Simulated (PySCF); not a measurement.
# How long does PBE0 take for C4ClFO3?

C4ClFO3 (SMILES O=C1OC(=O)C(Cl)=C1F) has 9 atoms, and is taken here as neutral and with spin multiplicity 1. A TDDFT calculation at the PBE0/def2-SVPD level (199 basis functions) took 29 s in PySCF, on 1 thread of an Arm Neoverse V1. Every run below took under a minute.

Neighbour distances: C–Cl 1.69 Å, C–F 1.32 Å, C–O 1.18 to 1.38 Å, C–C 1.34 to 1.50 Å. TDDFT calculations with polarisability, run with PySCF 2.14.0 (with in-house routines). Settings: density fitting. Each one ran with 1 thread of an Arm Neoverse V1.
- PBE0 (def2-SVPD, 199 functions; 6 singlets and 2 triplets; also fields on a grid): 29 s; lowest singlet excitation 4.11 eV, HOMO–LUMO gap 5.40 eV
- mPW1PW91 (IGLO-II, 211 functions; 1 singlet; Tamm–Dancoff): 16 s; lowest singlet excitation 4.15 eV, HOMO–LUMO gap 5.36 eV

No ratio is drawn from the two times, since the runs differ in settings.

Times are wall-clock times, each measured once on a shared host, where other jobs can slow it. The results hold for the settings shown, and need not be converged.
